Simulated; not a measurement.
The cost of calculations on C2H8N2Si

C2H8N2Si (SMILES C1NC[SiH2]N1) has 13 atoms, and is taken here as neutral and with spin multiplicity 1. A run at the CCSD(T)/def2-TZVPP level (278 basis functions) needed 3.8 min, on 4 threads of an Arm Neoverse V1. Every run below took under five minutes.

Neighbour distances include: Si–N 1.72 Å, Si–C 1.89 Å, C–N 1.45 to 1.46 Å, Si–H 1.49 Å. Single points, run with an electronic-structure code. Each one ran with 4 threads of an Arm Neoverse V1.

Method     Basis                       Energy (hartree)  Correlation energy (hartree)  HOMO–LUMO gap (eV)  Dipole (D)  Wall time  Notes
PBE-D4     def2-TZVPP (278 functions)  −479.72333        –                             4.75                1.14        3.5 s      also forces
r²SCAN-D4  def2-TZVPP (278 functions)  −479.97276        –                             5.46                1.12        6.0 s      also forces
B3LYP-D4   def2-TZVPP (278 functions)  −480.15156        –                             6.50                1.07        5.5 s      also forces
PBE0-D4    def2-TZVPP (278 functions)  −479.77268        –                             6.95                –           3.5 s
ωB97X-V    def2-TZVPP (278 functions)  −480.01008        –                             11.29               –           8.5 s
B2PLYP     def2-TZVPP (278 functions)  −479.82473        –                             –                   –           6.5 s      9 frozen orbitals
MP2        def2-QZVPP (538 functions)  −479.27227        −0.94212                      –                   –           30 s       9 frozen orbitals
CCSD(T)    def2-TZVPP (278 functions)  −479.27539        −0.96364                      –                   –           3.8 min    9 frozen orbitals

On like hardware and at like settings, r²SCAN-D4/def2-TZVPP took about 1.7 times as long as PBE-D4/def2-TZVPP, and B3LYP-D4/def2-TZVPP about 1.6 times. No ratio to PBE-D4/def2-TZVPP is drawn for the other higher levels, since the runs differ in settings.

The CCSD(T)/def2-TZVPP run was launched with:
    dft run in.yaml --threads 4 --pin off --events-out ev --progress --plain --max-ram 10444MiB

Each time is the wall time of a single run on a host shared with other jobs, which makes it rough. The times of the program are those of a development build of December 2026. Unless noted, its times include a search for a lower state from other starts. The results hold for the settings shown, and need not be converged.
